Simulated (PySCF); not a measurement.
The cost of calculations on C8H10Si

C8H10Si (SMILES CC#CC1=C[SiH](C)C=C1) has 19 atoms, and is taken here as neutral and with spin multiplicity 1. An NMR calculation at the PBE0/pcSseg-1 level (210 basis functions) needed 2.1 min in PySCF, on 1 thread of an Intel Xeon at 2.5 GHz. Every run below took under five minutes.

Neighbour distances: Si–C 1.87 to 1.88 Å, C–C 1.22 to 1.49 Å, Si–H 1.50 Å, C–H 1.09 to 1.10 Å. NMR calculations, run with PySCF 2.14.0 (with in-house routines). Settings: pcSseg-1 (210 functions); density fitting. Hardware for each run: 1 thread of an Intel Xeon at 2.5 GHz.

Method   Mean C shielding (ppm)  Mean H shielding (ppm)  HOMO–LUMO gap (eV)  Wall time  Notes
PBE0     87.9                    27.94                   4.73                2.1 min    continuum solvent, acetone; also field gradients and a triplet excitation
ωB97X-D  88.2                    28.26                   8.17                2.2 min

No cost ratio is given, since the runs differ in settings.

Times are wall-clock times, each measured once on a host shared with other jobs, which makes it rough. Results belong to these settings; their convergence is not shown here.
